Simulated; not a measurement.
# CH5FGeOSi: results and run times by method

CH5FGeOSi (SMILES O=C[SiH](F)[GeH3]) has 10 atoms, and is taken here as neutral and with spin multiplicity 1. A run at the CCSD(T)/def2-SVP level (117 basis functions) finished in 10 s, on 2 threads of an Intel Xeon 6975P-C (Granite Rapids).

Neighbour distances include: Ge–Si 2.39 Å, Si–F 1.65 Å, Si–C 1.94 Å, C–O 1.22 Å. Single points, computed with an electronic-structure code. Hardware for each run: 2 threads of an Intel Xeon 6975P-C (Granite Rapids).

| Method | Basis | Energy (hartree) | Correlation energy (hartree) | Wall time | Notes |
| --- | --- | --- | --- | --- | --- |
| MP2 | def2-TZVPP (253 functions) | −2580.53350 | −1.01540 | 5.1 s | 17 frozen orbitals |
| CCSD(T) | def2-SVP (117 functions) | −2579.76274 | −0.88261 | 10 s | 17 frozen orbitals |

No cost ratio is given, since the runs differ in settings.

Another geometry was used too. Neighbour distances include: Ge–Si 2.32 Å, Si–F 1.61 Å, Si–C 1.92 Å, C–O 1.21 Å. Single point, run with an electronic-structure code. Settings: def2-SVP (117 functions); no search from other starts. r²SCAN-D4 took 1.1 s on 2 threads of an Intel Xeon 6975P-C (Granite Rapids). Result: energy −2582.03998 hartree, HOMO–LUMO gap 3.12 eV.

The CCSD(T)/def2-SVP run was launched with `dft run input.yaml --threads 2 --pin off --max-ram 5220MiB --events-out events.jsonl --progress --plain --runs-dir runs`.

Each time is the wall time of a single run on a shared host, where other jobs can slow it. The program was a development build of December 2026, and later builds may differ in speed. Unless noted, its times include a search for a lower state from other starts. The results hold for the settings shown, and need not be converged.
